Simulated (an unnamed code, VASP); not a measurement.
The cost of calculations on Ca8F16

The system is a slab of composition Ca8F16. A run at the r²SCAN level (24 atoms, 2×2×1 k mesh) finished in 38 min in VASP, with 1 MPI rank on an Intel Xeon 6975P-C (Granite Rapids).

Starting cell: 24 atoms, edges of 3.833, 3.833 and 39.471 Å, angles of 90°, 90° and 60°. Relaxation of the atoms, run with the unnamed code. Settings: plane waves to 420 eV with PAW (an earlier set); an 8×8×1 k mesh; no spin polarisation; PBEsol. Result: gap 6.90 eV.

Another structure of this composition: 24 atoms, edges of 5.451, 5.451 and 21.539 Å, angles of 90°. Single point with forces and stress, run with VASP 6.6.1. Settings: plane waves to 580 eV with PAW (Ca_sv, F); a 2×2×1 k mesh; no spin polarisation. r²SCAN took 38 min with 1 MPI rank on an Intel Xeon 6975P-C (Granite Rapids). Result: gap 0.06 eV, largest force 3.271 eV/Å.

The forces show that the atoms are well away from equilibrium. The time of r²SCAN includes a first step with PBE, which took 12 min.

Each step of the r²SCAN run was launched with:
    mpirun -np 1 vasp_std > vasp.out

Each time is the wall time of a single run on a shared host, where other jobs can slow it. Gaps lie between the cell's highest filled and lowest empty level on the k mesh. The results hold for the settings shown, and need not be converged.
